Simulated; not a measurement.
# How long does HSE06 take for B16GeN18?

The system is a supercell of composition B16GeN18 with a charge of −1 per cell. A run at the HSE06 level (35 atoms, 1×1×1 shifted k mesh) finished in 23 s, on one NVIDIA H100 GPU and 2 threads of an AMD EPYC 7R13 (Zen 3), building on an earlier run. Every run below took under a minute.

Cell: 35 atoms, edges of 7.465, 7.465 and 6.495 Å, angles of 90°, 90° and 120°, 8.96 Å³ per atom. Single points with forces, run with an electronic-structure code. Settings: a 1×1×1 shifted k mesh; spin-polarised; total moment held. Hardware for each run: one NVIDIA H100 GPU and 2 threads of an AMD EPYC 7R13 (Zen 3).
- PBE (plane waves to 550 eV with PAW (an earlier set)): 2.2 s; gap 1.03 eV, largest force 0.033 eV/Å, net moment 1.00 μB
- r²SCAN (plane waves to 500 eV with PAW (an earlier set)): 2.3 s; gap 1.63 eV, largest force 0.587 eV/Å, net moment 1.00 μB
- HSE06 (plane waves to 420 eV with PAW (an earlier set); started from an earlier run; also populations, field gradients and analysis of states): 23 s; gap 2.56 eV, largest force 0.699 eV/Å, net moment 1.00 μB

No ratio to PBE is drawn for r²SCAN or HSE06, since the runs differ in settings.

Each time is the wall time of a single run on a shared host, where other jobs can slow it. Other jobs may have used the GPU too. The program was a development build of December 2026, and later builds may differ in speed. With spin, its times can include a search for a lower state. Gaps lie between the cell's highest filled and lowest empty level on the k mesh. The 1×1×1 mesh is coarse, and a denser one would cost more. The results hold for the settings shown, and need not be converged.
